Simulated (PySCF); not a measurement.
# Timings for CaNH3: PBE, B3LYP and more

CaNH3 has 5 atoms, and is taken here with a charge of +2 and with spin multiplicity 1. A run at the B3LYP-D3(BJ)/def2-TZVP level (85 basis functions) needed 0.92 s in PySCF, on 1 thread of an Arm Neoverse V1. Every run below took under ten seconds.

Neighbour distances: Ca–N 2.36 Å, N–H 1.03 Å. Single points, computed with PySCF 2.14.0 (with in-house routines). Settings: def2-TZVP (85 functions); density fitting. Hardware for each run: 1 thread of an Arm Neoverse V1.

| Method | Energy (hartree) | HOMO–LUMO gap (eV) | Wall time |
| --- | --- | --- | --- |
| BLYP-D3(BJ) | −733.57160 | 5.77 | 1.8 s |
| PBE-D3(BJ) | −733.28768 | 6.02 | 1.7 s |
| r²SCAN-D3(BJ) | −733.51688 | 7.00 | 3.3 s |
| HF | −732.45580 | 14.59 | 0.27 s |
| B3LYP-D3(BJ) | −733.60509 | 7.74 | 0.92 s |
| HSE06 | −733.36593 | 7.74 | 2.2 s |
| PBE0-D3(BJ) | −733.34328 | 8.51 | 0.86 s |

No ratio to PBE-D3(BJ) is drawn for the higher levels, because of different settings or a very short run.

Times are wall-clock times, each measured once on a host shared with other jobs, which makes it rough. Results belong to these settings; their convergence is not shown here.
